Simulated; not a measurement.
# How long does CAM-B3LYP take for CH2NO2?

CH2NO2 (SMILES [NH-]C(=O)O) has 6 atoms, and is taken here with a charge of −1 and with spin multiplicity 1. A geometry optimisation at the CAM-B3LYP-D4/def2-SVP level (66 basis functions) needed 9.7 s, on 1 thread of an Intel Xeon Platinum 8488C (Sapphire Rapids). Every run below took under a minute.

Neighbour distances at the start: C–O 1.25 to 1.42 Å, C–N 1.29 Å, O–H 0.97 Å, N–H 1.02 Å. Geometry optimisations, run with an electronic-structure code. Settings: def2-SVP (66 functions).
- r²SCAN-D4: 12 s on 1 thread of an Intel Xeon at 2.7 GHz; energy −244.22863 hartree
- CAM-B3LYP-D4: 9.7 s on 1 thread of an Intel Xeon Platinum 8488C (Sapphire Rapids); energy −244.26209 hartree

No ratio is drawn from the two times, since the runs differ in hardware and settings.

The CAM-B3LYP-D4 run was launched with `dft run input.yaml --threads 1 --pin off --max-ram 2048MiB --backend cpu --events-out ev --progress --plain --runs-dir out`.

Times are wall-clock times, each measured once on a host shared with other jobs, which makes it rough. The program was a development build of December 2026, and later builds may differ in speed. Unless noted, its times include a search for a lower state from other starts. The results hold for the settings shown, and need not be converged.
